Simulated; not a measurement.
# C2H10BFOSi: results and run times by method

C2H10BFOSi has 16 atoms, and is taken here with a charge of −1 and with spin multiplicity 2. A run at the ωB97X-V/ANO-RCC-VTZP level (324 basis functions) took 1.7 min, on 4 threads of an Arm Neoverse V1. Every run below took under five minutes.

Neighbour distances include: Si–O 1.66 Å, B–F 1.35 Å, B–C 1.56 to 1.57 Å, Si–H 1.48 to 1.49 Å. No bond of normal length joins C2H6BF and SiH4O, which come within 2.52 Å. Single points, run with an electronic-structure code. Each one ran with 4 threads of an Arm Neoverse V1.
- PBE0-D3(BJ)-ATM (6-31G, 78 functions; restricted open-shell): 4.6 s; energy −571.10299 hartree
- ωB97X-V (ANO-RCC-VTZP, 324 functions; unrestricted): 1.7 min; energy −572.51998 hartree

No ratio is drawn from the two times, since the runs differ in settings.

The ωB97X-V/ANO-RCC-VTZP run was launched with `dft run in.yaml --threads 4 --pin off --events-out ev --progress --plain --max-ram 11315MiB`.

Times are wall-clock times, each measured once on a host shared with other jobs, which makes it rough. The times of the program are those of a development build of December 2026. Unless noted, its times include a search for a lower state from other starts. Results belong to these settings; their convergence is not shown here.
